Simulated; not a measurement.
How long does CCSD(T) take for C5H6N4?

C5H6N4 (SMILES N=Cc1ncc(N)cn1) has 15 atoms, and is taken here as neutral and with spin multiplicity 1. A run at the CCSD(T)/def2-SVP level (156 basis functions) needed 2.8 min, on 2 threads of an Intel Xeon at 2.5 GHz (Skylake/Cascade Lake). Every run below took under five minutes.

Neighbour distances: C–N 1.28 to 1.37 Å, C–C 1.42 to 1.49 Å, N–H 1.02 to 1.04 Å, C–H 1.11 Å. Single points, computed with an electronic-structure code. Each run used 2 threads of an Intel Xeon at 2.5 GHz (Skylake/Cascade Lake).

Method   Basis                       Energy (hartree)  Correlation energy (hartree)  HOMO–LUMO gap (eV)  Dipole (D)  Wall time  Notes
PBE0     def2-SVPD (228 functions)   −412.38283        –                             5.10                7.29        26 s       also forces
MP2      def2-TZVPP (363 functions)  −412.34024        −1.58635                      –                   –           66 s       9 frozen orbitals
CCSD(T)  def2-SVP (156 functions)    −411.68388        −1.39389                      –                   –           2.8 min    9 frozen orbitals

No ratio to PBE0/def2-SVPD is drawn for MP2/def2-TZVPP or CCSD(T)/def2-SVP, since the runs differ in settings.

Another geometry was used too. Neighbour distances: C–N 1.26 to 1.36 Å, C–C 1.40 to 1.47 Å, N–H 1.01 to 1.02 Å, C–H 1.08 to 1.09 Å. Single point, computed with an electronic-structure code. Settings: def2-SVP (156 functions); no search from other starts. r²SCAN-D4 took 1.9 s on 4 threads of an Arm Neoverse V2. Result: energy −412.59823 hartree.

The CCSD(T)/def2-SVP run was launched with:
    dft run input.yaml --threads 2 --pin off --max-ram 5220MiB --events-out events.jsonl --progress --plain --runs-dir runs

Each time is the wall time of a single run on a host shared with other jobs, which makes it rough. The times of the program are those of a development build of December 2026. Unless noted, its times include a search for a lower state from other starts. The results hold for the settings shown, and need not be converged.
